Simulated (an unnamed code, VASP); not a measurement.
# Li2BrCl: results and run times by method

The system is a crystal of composition Li2BrCl. A run at the G₀W₀@PBE level (4 atoms, 4×4×4 k mesh) needed 7.9 min in the unnamed code, on 2 threads of an Arm Neoverse V1.

Cell: 4 atoms, space group R-3m, edges of 6.489 Å, angles of 33.6°, 18.64 Å³ per atom. Single points, computed with the unnamed code. Settings: no spin polarisation.

| Method | Basis | k mesh | Gap (eV) | Pressure (GPa) | Largest force (eV/Å) | Correlation energy (eV/atom) | Wall time | Hardware | Notes |
| --- | --- | --- | --- | --- | --- | --- | --- | --- | --- |
| PBE | PAW, 420 eV | 8×8×8 | 5.08 | 0.6 | 0.005 | – | 2.9 s | 2 threads, Arm Neoverse V1 | also forces, stress and bands on a path |
| r²SCAN | PAW, 500 eV | 6×6×6 | 5.91 | 0.0 | 0.000 | – | 3.5 s | 2 threads, Arm Neoverse V1 | also forces and stress |
| HSE06 | PAW, 420 eV | 4×4×4 | 6.32 | 0.0 | 0.002 | – | 28 s | 4 threads, Arm Neoverse V1 | also forces, stress, bands on a path and fields on a grid |
| RPA@PBE | norm-conserving potentials, 1034 eV | 4×4×4 | – | – | – | −6.618 | 10 min | 1 × NVIDIA H100 + 2 threads, AMD EPYC 7R13 (Zen 3) | response to 238 eV, extrapolated; also fields on a grid |
| G₀W₀@HSE06 | PAW, 420 eV | 4×4×4 | 7.94 | – | – | – | 4.5 min | 2 threads, Arm Neoverse V1 | 280 empty bands; screening to 140 eV; contour deformation |
| G₀W₀@LDA | PAW, 420 eV | 4×4×4 | 7.19 | – | – | – | 2.1 min | 2 threads, Arm Neoverse V1 | 280 empty bands; screening to 140 eV; contour deformation |
| G₀W₀@PBE | PAW, 420 eV | 4×4×4 | 7.46 | – | – | – | 7.9 min | 2 threads, Arm Neoverse V1 | 515 empty bands; screening to 210 eV; contour deformation |

No ratio to PBE is drawn for the higher levels, since the runs differ in hardware or settings. The 7.94 eV of G₀W₀@HSE06 is a quasiparticle gap; its starting point has 6.32 eV.

The cell is the same as above. Single points, computed with VASP 6.6.1. Settings: no spin polarisation.

| Method | Basis | k mesh | Gap (eV) | Largest force (eV/Å) | Notes |
| --- | --- | --- | --- | --- | --- |
| PBE | PAW (Br, Cl, Li_sv), 520 eV | 8×8×8 | 5.10 | 0.005 | also forces and stress |
| r²SCAN | PAW (Br, Cl, Li_sv), 520 eV | 8×8×8 | 5.96 | 0.028 | also forces and stress |
| HSE06 | PAW (Br, Cl, Li_sv), 520 eV | 4×4×4 | 6.33 | 0.003 | also forces and stress |
| G₀W₀@PBE | PAW (Br_GW, Cl_GW, Li_GW), 500 eV | 4×4×4 | 7.45 | – | 288 bands; screening to 140 eV; PRECFOCK = Fast |

From PBE to r²SCAN the gap goes from 5.10 to 5.96 eV. The 7.45 eV of G₀W₀@PBE is a quasiparticle gap; its starting point has 5.07 eV.

Starting cell: 4 atoms, space group R-3m, edges of 6.531 Å, angles of 33.6°, 18.99 Å³ per atom. Relaxation of cell and atoms, computed with VASP 6.6.1. Settings: plane waves to 600 eV with PAW (Br, Cl, Li_sv); an 8×8×8 k mesh; no spin polarisation. r²SCAN result: relaxed volume 18.38 Å³/atom, gap 6.02 eV.

The G₀W₀@PBE (unnamed code) run was launched with `dft run input.yaml --threads 2 --pin off --max-ram 3686MiB --backend cpu --events-out ev --progress --plain --runs-dir out`.

Times are wall-clock times, each measured once on a host shared with other jobs, which makes it rough. Other jobs may have used the GPU too. The times of the unnamed code are those of a development build of December 2026. Gaps are read on the k mesh, which can miss the band edges. Results belong to these settings; their convergence is not shown here.
